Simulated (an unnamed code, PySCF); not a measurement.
What r²SCAN and CCSD(T) cost for C6H8N2

C6H8N2 (SMILES Nc1ccc(N)cc1) has 16 atoms, and is taken here as neutral and with spin multiplicity 1. A run at the CCSD(T)/def2-SVP level (152 basis functions) finished in 74 s in the unnamed code, on 2 threads of an Arm Neoverse V2.

Neighbour distances: C–N 1.40 Å, C–C 1.39 to 1.41 Å, N–H 1.01 Å, C–H 1.10 Å. Single points, computed with the unnamed code. Each run used 2 threads of an Arm Neoverse V2.

Method   Basis                       Energy (hartree)  Correlation energy (hartree)  Wall time  Notes
MP2      def2-TZVPP (360 functions)  −342.26364        −1.37416                      19 s       8 frozen orbitals
CCSD(T)  def2-SVP (152 functions)    −341.72941        −1.21869                      74 s       8 frozen orbitals

No cost ratio is given, since the runs differ in settings.

Another geometry was used too. Neighbour distances: C–N 1.39 Å, C–C 1.38 to 1.39 Å, N–H 1.01 Å, C–H 1.08 Å. NMR calculation, computed with PySCF 2.14.0 (with in-house routines). Settings: 6-31++G** (192 functions); density fitting; PBE0. Result: mean C shielding 80.2 ppm, mean H shielding 26.92 ppm, HOMO–LUMO gap 4.96 eV.

Neighbour distances: C–N 1.39 Å, C–C 1.38 to 1.39 Å, N–H 1.01 Å, C–H 1.08 Å. Single point, run with the unnamed code. Settings: def2-SVP (152 functions); no search from other starts. r²SCAN-D4 took 3.6 s on 2 threads of an Arm Neoverse V2. Result: energy −342.51546 hartree, HOMO–LUMO gap 3.52 eV.

The CCSD(T)/def2-SVP run was launched with:
    dft run input.yaml --threads 2 --pin off --max-ram 5220MiB --events-out events.jsonl --progress --plain --runs-dir runs

Each time is the wall time of a single run on a host shared with other jobs, which makes it rough. The times of the unnamed code are those of a development build of December 2026. Unless noted, its times include a search for a lower state from other starts. Results belong to these settings; their convergence is not shown here.
